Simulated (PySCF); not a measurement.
# What ωB97X and B3LYP cost for C4H7F3NO

C4H7F3NO (SMILES C[N+](C)=C(O)C(F)(F)F) has 16 atoms, and is taken here with a charge of +1 and with spin multiplicity 1. A TDDFT calculation at the B3LYP/def2-SVPD level (248 basis functions) needed 42 s in PySCF, on 1 thread of an Arm Neoverse V1. Every run below took under a minute.

Neighbour distances include: C–F 1.31 to 1.33 Å, C–O 1.29 Å, C–N 1.29 to 1.47 Å, C–C 1.55 Å. TDDFT calculation with polarisability, run with PySCF 2.14.0 (with in-house routines). Settings: def2-SVPD (248 functions); density fitting. B3LYP (6 singlets) took 42 s on 1 thread of an Arm Neoverse V1. Result: lowest singlet excitation 6.74 eV, HOMO–LUMO gap 6.83 eV.

The geometry is the same as above. Single point, computed with PySCF 2.14.0 (with in-house routines). Settings: def2-TZVP (321 functions); density fitting; continuum solvent, dichloromethane. ωB97X-D3(BJ) took 25 s on 1 thread of an Arm Neoverse V1. Result: energy −586.33804 hartree, HOMO–LUMO gap 12.00 eV.

Each time is the wall time of a single run on a host shared with other jobs, which makes it rough. The results hold for the settings shown, and need not be converged.
